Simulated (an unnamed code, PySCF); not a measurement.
# What CCSD(T) cost for C3H3BCl2

C3H3BCl2 (SMILES CC#CB(Cl)Cl) has 9 atoms, and is taken here as neutral and with spin multiplicity 1. A run at the CCSD(T)/def2-SVP level (107 basis functions) finished in 11 s in the unnamed code, on 2 threads of an Intel Xeon at 2.7 GHz.

Neighbour distances: B–Cl 1.77 Å, C–C 1.23 to 1.45 Å, B–C 1.51 Å, C–H 1.11 Å. Single points, computed with the unnamed code. Each run used 2 threads of an Intel Xeon at 2.7 GHz.

| Method | Basis | Energy (hartree) | Correlation energy (hartree) | HOMO–LUMO gap (eV) | Dipole (D) | Wall time | Notes |
| --- | --- | --- | --- | --- | --- | --- | --- |
| PBE0 | def2-SVPD (158 functions) | −1060.56178 | – | 5.88 | 3.39 | 4.8 s | also forces |
| MP2 | def2-TZVPP (250 functions) | −1060.09373 | −0.94121 | – | – | 9.3 s | 14 frozen orbitals |
| CCSD(T) | def2-SVP (107 functions) | −1059.49813 | −0.80964 | – | – | 11 s | 14 frozen orbitals |

No ratio to PBE0/def2-SVPD is drawn for MP2/def2-TZVPP or CCSD(T)/def2-SVP, since the runs differ in settings.

Another geometry was used too. Neighbour distances: B–Cl 1.73 Å, C–C 1.21 to 1.44 Å, B–C 1.50 Å, C–H 1.09 Å. TDDFT calculations with polarisability, computed with PySCF 2.14.0 (with in-house routines). Settings: density fitting. Hardware for each run: 1 thread of an AMD EPYC 7R13 (Zen 3).

| Method | Basis | Lowest singlet excitation (eV) | HOMO–LUMO gap (eV) | Notes |
| --- | --- | --- | --- | --- |
| PW91 | 3-21G (68 functions) | 4.16 | 4.09 | 3 singlets |
| PBE0 | def2-SVPD (158 functions) | 4.36 | 6.05 | 6 singlets and 2 triplets |

Neighbour distances: B–Cl 1.73 Å, C–C 1.21 to 1.44 Å, B–C 1.50 Å, C–H 1.09 Å. Single point, computed with the unnamed code. Settings: def2-SVP (107 functions); no search from other starts. r²SCAN-D4 took 1.6 s on 2 threads of an Intel Xeon at 2.7 GHz. Result: energy −1060.87934 hartree.

The CCSD(T)/def2-SVP run was launched with `dft run input.yaml --threads 2 --pin off --max-ram 4350MiB --events-out events.jsonl --progress --plain --runs-dir runs`.

Times are wall-clock times, each measured once on a shared host, where other jobs can slow it. The times of the unnamed code are those of a development build of December 2026. Unless noted, its times include a search for a lower state from other starts. Results belong to these settings; their convergence is not shown here.
